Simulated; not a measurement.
ZnPNH2F: results and run times by method

ZnPNH2F has 6 atoms, and is taken here with a charge of +1 and with spin multiplicity 1. A run at the CCSD(T)/def2-TZVP level (159 basis functions) needed 38 s, on 2 threads of an Intel Xeon Platinum 8375C (Ice Lake). Every run below took under a minute.

Neighbour distances: Zn–P 2.54 Å, P–F 1.60 Å, P–N 1.62 Å, N–H 1.01 to 1.02 Å. Single points, run with an electronic-structure code. Hardware for each run: 2 threads of an Intel Xeon Platinum 8375C (Ice Lake).

Method     Basis                    Energy (hartree)  Wall time  Notes
r²SCAN-D4  def2-SVP (87 functions)  −2275.70257       2.4 s      no search from other starts
HF         STO-3G (39 functions)    −2246.94423       0.80 s

No cost ratio is given, since the runs differ in settings.

Another geometry was used too. Neighbour distances: Zn–P 2.74 Å, P–F 1.61 Å, P–N 1.66 Å, N–H 1.03 Å. Single point, run with an electronic-structure code. Settings: def2-TZVP (159 functions). CCSD(T) (12 frozen orbitals) took 38 s on 2 threads of an Intel Xeon Platinum 8375C (Ice Lake). Result: energy −2274.68023 hartree, correlation energy −1.22302 hartree.

The CCSD(T)/def2-TZVP run was launched with:
    dft run input.yaml --threads 2 --pin off --max-ram 4350MiB --events-out events.jsonl --progress --plain --runs-dir runs

Times are wall-clock times, each measured once on a shared host, where other jobs can slow it. The program was a development build of December 2026, and later builds may differ in speed. Unless noted, its times include a search for a lower state from other starts. Results belong to these settings; their convergence is not shown here.
